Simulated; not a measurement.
# How long does CCSD(T) take for AlGeSiH5?

AlGeSiH5 (SMILES [AlH]1[SiH2][GeH2]1) has 8 atoms, and is taken here as neutral and with spin multiplicity 1. A run at the CCSD(T)/def2-TZVPP level (202 basis functions) took 70 s, on 2 threads of an Arm Neoverse V1. Every run below took under five minutes.

Neighbour distances include: Ge–Si 2.44 Å, Al–Ge 2.45 Å, Al–Si 2.42 Å, Ge–H 1.54 Å. Single points, computed with an electronic-structure code. Each run used 2 threads of an Arm Neoverse V1.

| Method | Basis | Energy (hartree) | Correlation energy (hartree) | HOMO–LUMO gap (eV) | Dipole (D) | Wall time | Notes |
| --- | --- | --- | --- | --- | --- | --- | --- |
| LDA | def2-TZVPP (202 functions) | −2606.48611 | – | 1.93 | – | 1.6 s |  |
| BLYP-D4 | def2-TZVPP (202 functions) | −2611.95272 | – | 2.04 | – | 2.7 s |  |
| B97M-V | def2-TZVPP (202 functions) | −2611.38095 | – | 2.28 | – | 15 s |  |
| r²SCAN-D4 | def2-TZVPP (202 functions) | −2611.83180 | – | 2.38 | 1.01 | 7.0 s | also forces |
| HSE06-D4 | def2-TZVPP (202 functions) | −2611.38780 | – | 2.92 | – | 4.8 s |  |
| PBE0-D4 | def2-TZVPP (202 functions) | −2611.40070 | – | 3.67 | – | 4.5 s |  |
| r²SCAN0-D4 | def2-TZVPP (202 functions) | −2611.80431 | – | 3.87 | – | 7.5 s |  |
| PBE-QIDH | def2-TZVPP (202 functions) | −2610.88749 | – | – | – | 7.5 s | 19 frozen orbitals |
| MP2 | def2-QZVPP (379 functions) | −2609.87779 | −0.73417 | – | – | 25 s | 19 frozen orbitals |
| RPA@PBE | def2-TZVPP (202 functions) | −2609.84864 | −0.82150 | – | – | 6.0 s | 19 frozen orbitals |
| CCSD(T) | def2-TZVPP (202 functions) | −2609.60431 | −0.51780 | – | – | 70 s | 19 frozen orbitals |

With matching settings and hardware, PBE-QIDH/def2-TZVPP took about 4.7 times as long as LDA/def2-TZVPP, RPA@PBE/def2-TZVPP about 3.8 times and CCSD(T)/def2-TZVPP about 44 times. No ratio to LDA/def2-TZVPP is drawn for r²SCAN-D4/def2-TZVPP or MP2/def2-QZVPP, since the runs differ in settings.

The CCSD(T)/def2-TZVPP run was launched with `dft run in.yaml --threads 2 --pin off --events-out ev --progress --plain --max-ram 4352MiB`.

Each time is the wall time of a single run on a host shared with other jobs, which makes it rough. The program was a development build of December 2026, and later builds may differ in speed. Unless noted, its times include a search for a lower state from other starts. Results belong to these settings; their convergence is not shown here.
